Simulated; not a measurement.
What PBE and CCSD(T) cost for C2H5AlClN

C2H5AlClN has 10 atoms, and is taken here as neutral and with spin multiplicity 1. A run at the CCSD(T)/def2-TZVPP level (247 basis functions) took 1.9 min, on 4 threads of an Arm Neoverse V1.

Neighbour distances include: Al–Cl 2.50 Å, C–Cl 1.87 Å, Al–N 1.75 Å, Al–C 1.89 to 1.91 Å. Single points, run with an electronic-structure code. Each one ran with 4 threads of an Arm Neoverse V1.

Method     Basis                       Energy (hartree)  Correlation energy (hartree)  HOMO–LUMO gap (eV)  Dipole (D)  Wall time  Notes
PBE-D4     def2-TZVPP (247 functions)  −836.16961        –                             3.50                2.02        2.6 s      also forces
r²SCAN-D4  def2-TZVPP (247 functions)  −836.52620        –                             4.07                2.15        5.0 s      also forces
PBE0-D4    def2-TZVPP (247 functions)  −836.23969        –                             5.53                –           3.1 s
ωB97M-V    def2-TZVPP (247 functions)  −836.56213        –                             9.32                2.22        12 s       also forces
ωB97X-V    def2-TZVPP (247 functions)  −836.50851        –                             9.79                –           8.0 s
B2PLYP     def2-TZVPP (247 functions)  −836.29446        –                             –                   –           5.5 s      13 frozen orbitals
MP2        def2-QZVPP (461 functions)  −835.46106        −0.87904                      –                   –           18 s       13 frozen orbitals
CCSD(T)    def2-TZVPP (247 functions)  −835.45175        −0.89597                      –                   –           1.9 min    13 frozen orbitals

On like hardware and at like settings, r²SCAN-D4/def2-TZVPP took about 1.9 times as long as PBE-D4/def2-TZVPP, and ωB97M-V/def2-TZVPP about 4.5 times. No ratio to PBE-D4/def2-TZVPP is drawn for the other higher levels, since the runs differ in settings.

The CCSD(T)/def2-TZVPP run was launched with:
    dft run in.yaml --threads 4 --pin off --events-out ev --progress --plain --max-ram 10444MiB

Each time is the wall time of a single run on a shared host, where other jobs can slow it. The program was a development build of December 2026, and later builds may differ in speed. Unless noted, its times include a search for a lower state from other starts. The results hold for the settings shown, and need not be converged.
